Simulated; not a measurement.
# Timings for LaMo31S63: r²SCAN and HSE06

The system is a supercell of composition LaMo31S63. A run at the HSE06 level (95 atoms, 1×1×1 shifted k mesh) finished in 3.9 min, on one NVIDIA H100 GPU and 4 threads of an AMD EPYC 7R13 (Zen 3). Every run below took under five minutes.

Cell: 95 atoms, edges of 12.489, 12.489 and 12.083 Å, angles of 90°, 90° and 120°, 17.18 Å³ per atom. Single points with forces, run with an electronic-structure code. Settings: a 1×1×1 shifted k mesh; spin-polarised; total moment held. Hardware for each run: one NVIDIA H100 GPU and 4 threads of an AMD EPYC 7R13 (Zen 3).
- r²SCAN (plane waves to 500 eV with PAW (an earlier set)): 22 s; gap 0.11 eV, largest force 0.246 eV/Å, net moment 1.00 μB
- HSE06 (plane waves to 420 eV with PAW (an earlier set)): 3.9 min; largest force 0.673 eV/Å

No ratio is drawn from the two times, since the runs differ in settings. At one k point in this cell, the results of HSE06 may be off.

Times are wall-clock times, each measured once on a shared host, where other jobs can slow it. Other jobs may have used the GPU too. The times of the program are those of a development build of December 2026. With spin, its times can include a search for a lower state. Gaps lie between the cell's highest filled and lowest empty level on the k mesh. Results belong to these settings; their convergence is not shown here.
